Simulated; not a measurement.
# BeTiIr2: results and run times by method

The system is a crystal of composition BeTiIr2. A relaxation of cell and atoms at the r²SCAN level (4 atoms, 14×14×14 k mesh) needed 90 s, on 1 thread of an Arm Neoverse V2. Every run below took under five minutes.

Starting cell: 4 atoms, space group Fm-3m, edges of 4.209 Å, angles of 60°, 13.18 Å³ per atom. Relaxations of cell and atoms, run with an electronic-structure code. Settings: a 14×14×14 k mesh; no spin polarisation.

| Method | Basis | Relaxed volume (Å³/atom) | Gap (eV) | Wall time | Hardware |
| --- | --- | --- | --- | --- | --- |
| PBE | PAW, 420 eV | 13.18 | none | 34 s | 1 thread, Arm Neoverse V1 |
| r²SCAN | PAW, 500 eV | 12.96 | none | 90 s | 1 thread, Arm Neoverse V2 |

No ratio is drawn from the two times, since the runs differ in hardware and settings.

The r²SCAN run was launched with `dft run input.yaml --threads 1 --pin off --max-ram 2560MiB --backend cpu --events-out ev --progress --plain --runs-dir out`.

Times are wall-clock times, each measured once on a shared host, where other jobs can slow it. The program was a development build of December 2026, and later builds may differ in speed. Results belong to these settings; their convergence is not shown here.
